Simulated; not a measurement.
# FeCl2: results and run times by method

The system is a crystal of composition FeCl2. A run at the r²SCAN level (6 atoms, 4×4×6 k mesh) took 2.1 min, on 1 thread of an Intel Xeon Platinum 8488C (Sapphire Rapids), building on an earlier run. Every run below took under five minutes.

Cell: 6 atoms, space group P4_2/mnm, edges of 5.879, 5.879 and 3.864 Å, angles of 90°, 22.26 Å³ per atom. Single point with forces and stress, computed with an electronic-structure code. Settings: plane waves to 420 eV with PAW; a 3×3×5 k mesh; spin-polarised. PBEsol+U (U = 4.78 eV on Fe) took 36 s on 1 thread of an Intel Xeon 6975P-C (Granite Rapids). Result: gap 3.47 eV, pressure −3.3 GPa.

Another cell: 6 atoms, space group P4_2/mnm, edges of 5.811, 5.811 and 3.820 Å, angles of 90°, 21.50 Å³ per atom. Single point with forces, stress, bands on a path, DOS, Bader charges, populations and fields on a grid, computed with an electronic-structure code. Settings: plane waves to 500 eV with PAW; a 4×4×6 k mesh; spin-polarised; started from an earlier run. r²SCAN took 2.1 min on 1 thread of an Intel Xeon Platinum 8488C (Sapphire Rapids). Result: gap 1.14 eV, pressure −2.3 GPa, largest force 0.120 eV/Å.

The r²SCAN run was launched with `dft run input.yaml --threads 1 --pin off --max-ram 2560MiB --backend cpu --events-out ev --progress --plain --runs-dir out`.

Times are wall-clock times, each measured once on a shared host, where other jobs can slow it. The times of the program are those of a development build of December 2026. With spin, its times can include a search for a lower state. Gaps are read on the k mesh, which can miss the band edges. The results hold for the settings shown, and need not be converged.
